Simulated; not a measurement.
# Na6H6: results and run times by method

Na6H6 has 12 atoms, and is taken here with a charge of +1 and with spin multiplicity 2. A run at the CCSD(T)/def2-SVP level (120 basis functions) finished in 6.1 min, on 4 threads of an Arm Neoverse N1, building on an earlier run. Every run below took under ten minutes.

Neighbour distances: Na–Na 3.10 to 3.66 Å, Na–H 2.15 to 2.33 Å. Single points, run with an electronic-structure code. Settings: unrestricted; no search from other starts. Each one ran with 4 threads of an Arm Neoverse N1.
- PBE-D4 (def2-TZVP, 228 functions; started from an earlier run): 15 s; energy −976.42551 hartree
- CAM-B3LYP-D4 (def2-TZVP, 228 functions; started from an earlier run): 74 s; energy −977.06954 hartree
- PBE0-D4 (def2-TZVP, 228 functions): 53 s; energy −976.50703 hartree
- CCSD(T) (def2-SVP, 120 functions; 6 frozen orbitals; started from an earlier run): 6.1 min; energy −974.17932 hartree, correlation energy −0.17403 hartree

No ratio to PBE-D4/def2-TZVP is drawn for CAM-B3LYP-D4/def2-TZVP, PBE0-D4/def2-TZVP or CCSD(T)/def2-SVP, because of different settings or a start from an earlier run.

The CCSD(T)/def2-SVP run was launched with `dft run in.yaml --threads 4 --pin off --events-out ev --progress --plain --max-ram 8704MiB`.

Times are wall-clock times, each measured once on a host shared with other jobs, which makes it rough. The program was a development build of December 2026, and later builds may differ in speed. Results belong to these settings; their convergence is not shown here.
